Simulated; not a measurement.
# SrHf31O63: results and run times by method

The system is a supercell of composition SrHf31O63 with a charge of +1 per cell. A run at the r²SCAN level (95 atoms, 1×1×1 k mesh) needed 9.9 s, on one NVIDIA H100 GPU and 4 threads of an AMD EPYC 7R13 (Zen 3). Every run below took under ten seconds.

Cell: 95 atoms, edges of 10.323, 10.425 and 10.705 Å, angles of 90°, 99.7° and 90°, 11.96 Å³ per atom. Single points with forces, run with an electronic-structure code. Settings: a 1×1×1 k mesh; spin-polarised; total moment held. Each run used one NVIDIA H100 GPU and 4 threads of an AMD EPYC 7R13 (Zen 3).

| Method | Basis | Gap (eV) | Largest force (eV/Å) | Net moment (μB) | Wall time | Notes |
| --- | --- | --- | --- | --- | --- | --- |
| PBE | PAW (an earlier set), 420 eV | none | 0.024 | 1.00 | 4.4 s | started from an earlier run |
| r²SCAN | PAW (an earlier set), 500 eV | 0.02 | 0.371 | 1.00 | 9.9 s |  |

No ratio is drawn from the two times, since the runs differ in settings.

Times are wall-clock times, each measured once on a shared host, where other jobs can slow it. Other jobs may have used the GPU too. The times of the program are those of a development build of December 2026. With spin, its times can include a search for a lower state. Gaps lie between the cell's highest filled and lowest empty level on the k mesh. The 1×1×1 mesh is coarse, and a denser one would cost more. Results belong to these settings; their convergence is not shown here.
